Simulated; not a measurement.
# How long does B97M-V take for CH6AsGaO?

CH6AsGaO has 10 atoms, and is taken here with a charge of −1 and with spin multiplicity 2. A run at the B97M-V/cc-pVTZ-DK level (230 basis functions) finished in 17 s, on 2 threads of an Arm Neoverse V2.

Neighbour distances include: As–O 1.81 Å, Ga–C 1.98 Å, C–O 1.44 Å, As–H 1.53 to 1.54 Å. Single point, run with an electronic-structure code. Settings: def2-TZVP (194 functions); unrestricted; density fitting. PBEsol took 6.5 s on 2 threads of an Arm Neoverse V2. Result: energy −4273.47055 hartree.

Another geometry was used too. Neighbour distances include: As–O 2.03 Å, Ga–C 2.22 Å, C–O 1.61 Å, As–H 1.71 to 1.72 Å. The geometry need not be a minimum. Single point, run with an electronic-structure code. Settings: cc-pVTZ-DK (230 functions); unrestricted; no search from other starts; density fitting. B97M-V took 17 s on 2 threads of an Arm Neoverse V2. Result: energy −4320.59479 hartree.

The B97M-V/cc-pVTZ-DK run was launched with `dft run in.yaml --threads 2 --pin off --events-out ev --progress --plain --max-ram 4352MiB`.

Times are wall-clock times, each measured once on a host shared with other jobs, which makes it rough. The times of the program are those of a development build of December 2026. Unless noted, its times include a search for a lower state from other starts. Results belong to these settings; their convergence is not shown here.
